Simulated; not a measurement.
# How long does CCSD(T) take for CH4AlCl2FSi?

CH4AlCl2FSi (SMILES C[SiH](Cl)[Al]([F])[Cl]) has 10 atoms, and is taken here as neutral and with spin multiplicity 1. A run at the CCSD(T)/def2-TZVPP level (286 basis functions) needed 5.2 min, on 4 threads of an Arm Neoverse V1. Every run below took under ten minutes.

Neighbour distances include: Si–Cl 2.07 Å, Al–Cl 2.09 Å, Al–Si 2.45 Å, Al–F 1.65 Å. Single points, run with an electronic-structure code. Each one ran with 4 threads of an Arm Neoverse V1.

| Method | Basis | Energy (hartree) | Correlation energy (hartree) | HOMO–LUMO gap (eV) | Dipole (D) | Wall time | Notes |
| --- | --- | --- | --- | --- | --- | --- | --- |
| LDA | def2-TZVPP (286 functions) | −1586.80146 | – | 4.30 | – | 2.3 s |  |
| BLYP-D4 | def2-TZVPP (286 functions) | −1592.98552 | – | 4.43 | – | 2.9 s |  |
| B97M-V | def2-TZVPP (286 functions) | −1592.60061 | – | 4.76 | – | 13 s |  |
| r²SCAN-D4 | def2-TZVPP (286 functions) | −1592.83042 | – | 4.85 | 2.19 | 7.0 s | also forces |
| HSE06-D4 | def2-TZVPP (286 functions) | −1592.29557 | – | 5.54 | – | 6.0 s |  |
| PBE0-D4 | def2-TZVPP (286 functions) | −1592.33052 | – | 6.30 | – | 5.5 s |  |
| r²SCANh-D4 | def2-TZVPP (286 functions) | −1592.81792 | – | 5.54 | – | 9.0 s |  |
| PBE-QIDH | def2-TZVPP (286 functions) | −1591.96825 | – | – | – | 8.5 s | 22 frozen orbitals |
| MP2 | def2-QZVPP (514 functions) | −1590.94746 | −1.08153 | – | – | 30 s | 22 frozen orbitals |
| RPA@PBE | def2-TZVPP (286 functions) | −1591.37332 | −1.63079 | – | – | 7.5 s | 22 frozen orbitals |
| CCSD(T) | def2-TZVPP (286 functions) | −1590.90894 | −1.09129 | – | – | 5.2 min | 22 frozen orbitals |

On like hardware and at like settings, PBE-QIDH/def2-TZVPP took about 3.7 times as long as LDA/def2-TZVPP, RPA@PBE/def2-TZVPP about 3.2 times and CCSD(T)/def2-TZVPP about 130 times. No ratio to LDA/def2-TZVPP is drawn for r²SCAN-D4/def2-TZVPP or MP2/def2-QZVPP, since the runs differ in settings.

Times are wall-clock times, each measured once on a shared host, where other jobs can slow it. The times of the program are those of a development build of December 2026. Unless noted, its times include a search for a lower state from other starts. The results hold for the settings shown, and need not be converged.
